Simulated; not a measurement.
# Si48C47F at 3 levels of theory: results, times and hardware

The system is a supercell of composition Si48C47F with a charge of −1 per cell. A run at the HSE06 level (96 atoms, 1×1×1 shifted k mesh) finished in 73 s, on 8 threads of an Intel Xeon 6975P-C (Granite Rapids), building on an earlier run.

Cell: 96 atoms, edges of 10.718, 10.718 and 10.129 Å, angles of 90°, 90° and 120°, 10.50 Å³ per atom. Single points with forces, run with an electronic-structure code. Settings: no spin polarisation. Hardware for each run: 8 threads of an Intel Xeon 6975P-C (Granite Rapids).
- PBE (plane waves to 420 eV with PAW (an earlier set); 2×2×2 shifted mesh; started from an earlier run; also populations and analysis of states): 19 s; gap 0.78 eV, largest force 0.179 eV/Å
- r²SCAN (plane waves to 500 eV with PAW (an earlier set); 1×1×1 shifted mesh): 9.7 s; gap 0.94 eV, largest force 0.606 eV/Å
- HSE06 (plane waves to 420 eV with PAW (an earlier set); 1×1×1 shifted mesh; started from an earlier run; also populations and analysis of states): 73 s; gap 1.31 eV, largest force 0.622 eV/Å

No ratio to PBE is drawn for r²SCAN or HSE06, since the runs differ in settings.

The HSE06 run was launched with `dft run input.yaml --threads 8 --pin off --max-ram 19783MiB --backend cpu --events-out ev --progress --plain --runs-dir out`.

Times are wall-clock times, each measured once on a host shared with other jobs, which makes it rough. The times of the program are those of a development build of December 2026. Gaps lie between the cell's highest filled and lowest empty level on the k mesh. The results hold for the settings shown, and need not be converged.
